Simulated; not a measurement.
# C5H5FN2: results and run times by method

C5H5FN2 (SMILES C=Cn1nccc1F) has 13 atoms, and is taken here as neutral and with spin multiplicity 1. A run at the CCSD(T)/def2-SVP level (137 basis functions) finished in 81 s, on 2 threads of an Intel Xeon at 2.5 GHz (Skylake/Cascade Lake). Every run below took under five minutes.

Neighbour distances include: C–F 1.32 Å, N–N 1.35 Å, C–N 1.32 to 1.41 Å, C–C 1.33 to 1.42 Å. Single points, computed with an electronic-structure code. Each run used 2 threads of an Intel Xeon at 2.5 GHz (Skylake/Cascade Lake).

| Method | Basis | Energy (hartree) | Correlation energy (hartree) | Wall time | Notes |
| --- | --- | --- | --- | --- | --- |
| MP2 | def2-TZVPP (318 functions) | −402.11102 | −1.43591 | 40 s | 8 frozen orbitals |
| CCSD(T) | def2-SVP (137 functions) | −401.45677 | −1.24339 | 81 s | 8 frozen orbitals |

No ratio is drawn from the two times, since the runs differ in settings.

Another geometry was used too. Neighbour distances include: C–F 1.33 Å, N–N 1.34 Å, C–N 1.31 to 1.39 Å, C–C 1.32 to 1.41 Å. Single point, computed with an electronic-structure code. Settings: def2-SVP (137 functions); no search from other starts. r²SCAN-D4 took 6.9 s on 2 threads of an Intel Xeon at 2.5 GHz (Skylake/Cascade Lake). Result: energy −402.31562 hartree, HOMO–LUMO gap 4.74 eV.

The CCSD(T)/def2-SVP run was launched with `dft run input.yaml --threads 2 --pin off --max-ram 5220MiB --events-out events.jsonl --progress --plain --runs-dir runs`.

Times are wall-clock times, each measured once on a host shared with other jobs, which makes it rough. The program was a development build of December 2026, and later builds may differ in speed. Unless noted, its times include a search for a lower state from other starts. The results hold for the settings shown, and need not be converged.
